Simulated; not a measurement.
# Timings for AlNH3SF: PBE, CCSD(T) and more

AlNH3SF (SMILES [NH2][Al]([F])[SH]) has 7 atoms, and is taken here as neutral and with spin multiplicity 1. A run at the CCSD(T)/def2-QZVPP level (344 basis functions) finished in 6.0 s, on one NVIDIA H100 GPU and 2 threads of an AMD EPYC 7R13 (Zen 3). Every run below took under a minute.

Neighbour distances include: Al–S 2.17 Å, Al–F 1.65 Å, Al–N 1.75 Å, S–H 1.34 Å. Single points, run with an electronic-structure code.

| Method | Basis | Energy (hartree) | Correlation energy (hartree) | HOMO–LUMO gap (eV) | Dipole (D) | Wall time | Hardware | Notes |
| --- | --- | --- | --- | --- | --- | --- | --- | --- |
| PBE-D4 | def2-TZVPP (188 functions) | −796.81420 | – | 5.01 | 1.54 | 2.6 s | 2 threads, AMD EPYC 7R13 (Zen 3) | also forces |
| r²SCAN-D4 | def2-TZVPP (188 functions) | −797.16124 | – | 5.80 | 1.53 | 3.8 s | 2 threads, AMD EPYC 7R13 (Zen 3) | also forces |
| B3LYP-D4 | def2-TZVPP (188 functions) | −797.33433 | – | 6.61 | 1.55 | 3.8 s | 2 threads, AMD EPYC 7R13 (Zen 3) | also forces |
| PBE0-D4 | def2-TZVPP (188 functions) | −796.87283 | – | 7.17 | – | 2.7 s | 2 threads, AMD EPYC 7R13 (Zen 3) |  |
| ωB97M-V | def2-TZVPP (188 functions) | −797.20121 | – | 10.98 | 1.54 | 10 s | 2 threads, AMD EPYC 7R13 (Zen 3) | also forces |
| B2PLYP | def2-TZVPP (188 functions) | −796.94908 | – | – | – | 4.9 s | 2 threads, AMD EPYC 7R13 (Zen 3) | 12 frozen orbitals |
| CCSD(T) | def2-TZVPP (188 functions) | −796.12311 | −0.77129 | – | – | 2.3 s | 1 × NVIDIA H100 + 2 threads, AMD EPYC 7R13 (Zen 3) | 12 frozen orbitals |
| CCSD(T) | def2-QZVPP (344 functions) | −796.20953 | −0.83125 | – | – | 6.0 s | 1 × NVIDIA H100 + 2 threads, AMD EPYC 7R13 (Zen 3) | 12 frozen orbitals |

No ratio to PBE-D4/def2-TZVPP is drawn for the higher levels, because of different hardware or settings or possibly different loads on the hosts.

The CCSD(T)/def2-QZVPP run was launched with `dft run in.yaml --threads 2 --pin off --events-out ev --progress --plain --max-ram 20480MiB --backend cuda --devices 0, --max-vram 18GiB`.

Times are wall-clock times, each measured once on a host shared with other jobs, which makes it rough. Other jobs may have used the GPU too. The program was a development build of December 2026, and later builds may differ in speed. Unless noted, its times include a search for a lower state from other starts. The results hold for the settings shown, and need not be converged.
